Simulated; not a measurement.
# How long does CCSD(T) take for C2H7ClSn?

C2H7ClSn (SMILES C[CH](Cl)[SnH3]) has 11 atoms, and is taken here as neutral and with spin multiplicity 1. A run at the CCSD(T)/def2-TZVPP level (252 basis functions) needed 3.0 min, on 4 threads of an Arm Neoverse V2. Every run below took under five minutes.

Neighbour distances include: Sn–C 2.17 Å, C–Cl 1.80 Å, C–C 1.51 Å, Sn–H 1.70 to 1.71 Å. Single points, computed with an electronic-structure code. Settings: core potential. Each one ran with 4 threads of an Arm Neoverse V2.

| Method | Basis | Energy (hartree) | Correlation energy (hartree) | HOMO–LUMO gap (eV) | Dipole (D) | Wall time | Notes |
| --- | --- | --- | --- | --- | --- | --- | --- |
| PBE-D4 | def2-TZVPP (252 functions) | −754.63561 | – | 5.38 | 1.69 | 2.5 s | also forces |
| r²SCAN-D4 | def2-TZVPP (252 functions) | −754.93899 | – | 5.94 | 1.81 | 4.7 s | also forces |
| PBE0-D4 | def2-TZVPP (252 functions) | −754.69968 | – | 7.41 | – | 3.1 s |  |
| ωB97M-V | def2-TZVPP (252 functions) | −754.81108 | – | 11.01 | 1.78 | 11 s | also forces |
| ωB97X-V | def2-TZVPP (252 functions) | −754.83336 | – | 11.51 | – | 8.0 s |  |
| B2PLYP | def2-TZVPP (252 functions) | −754.51681 | – | – | – | 5.0 s | 11 frozen orbitals |
| MP2 | def2-QZVPP (476 functions) | −753.82773 | −1.13799 | – | – | 19 s | 11 frozen orbitals |
| CCSD(T) | def2-TZVPP (252 functions) | −753.63363 | −0.96224 | – | – | 3.0 min | 11 frozen orbitals |

On like hardware and at like settings, r²SCAN-D4/def2-TZVPP took about 1.9 times as long as PBE-D4/def2-TZVPP, and ωB97M-V/def2-TZVPP about 4.4 times. No ratio to PBE-D4/def2-TZVPP is drawn for the other higher levels, since the runs differ in settings.

The CCSD(T)/def2-TZVPP run was launched with `dft run in.yaml --threads 4 --pin off --events-out ev --progress --plain --max-ram 10444MiB`.

Times are wall-clock times, each measured once on a host shared with other jobs, which makes it rough. The times of the program are those of a development build of December 2026. Unless noted, its times include a search for a lower state from other starts. The results hold for the settings shown, and need not be converged.
